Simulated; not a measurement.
# The cost of calculations on BaSn

The system is a crystal of composition BaSn. A relaxation of cell and atoms at the r²SCAN level (4 atoms, 7×7×7 k mesh) took 57 s, on 2 threads of an AMD EPYC 9R14 (Zen 4).

Starting cell: 4 atoms, space group Cmcm, edges of 6.784, 6.784 and 4.650 Å, angles of 90°, 90° and 133.9°, 38.53 Å³ per atom. Relaxations of cell and atoms, run with an electronic-structure code. Settings: no spin polarisation.
- PBE (plane waves to 420 eV with PAW; 8×8×8 mesh; also fields on a grid): 2.6 min on 1 thread of an Arm Neoverse V2; relaxed volume 40.26 Å³/atom, no gap
- PBEsol (plane waves to 420 eV with PAW; 8×8×8 mesh; also fields on a grid): 8.7 min on 1 thread of an Intel Xeon at 2.5 GHz (Skylake/Cascade Lake); relaxed volume 38.12 Å³/atom, no gap
- r²SCAN (plane waves to 500 eV with PAW (an earlier set); 7×7×7 mesh): 57 s on 2 threads of an AMD EPYC 9R14 (Zen 4); relaxed volume 39.99 Å³/atom, no gap

No ratio to PBE is drawn for r²SCAN, since the runs differ in hardware and settings.

The r²SCAN run was launched with `dft run input.yaml --threads 2 --pin off --max-ram 5632MiB --backend cpu --events-out ev --progress --plain --runs-dir out`.

Times are wall-clock times, each measured once on a host shared with other jobs, which makes it rough. The program was a development build of December 2026, and later builds may differ in speed. Results belong to these settings; their convergence is not shown here.
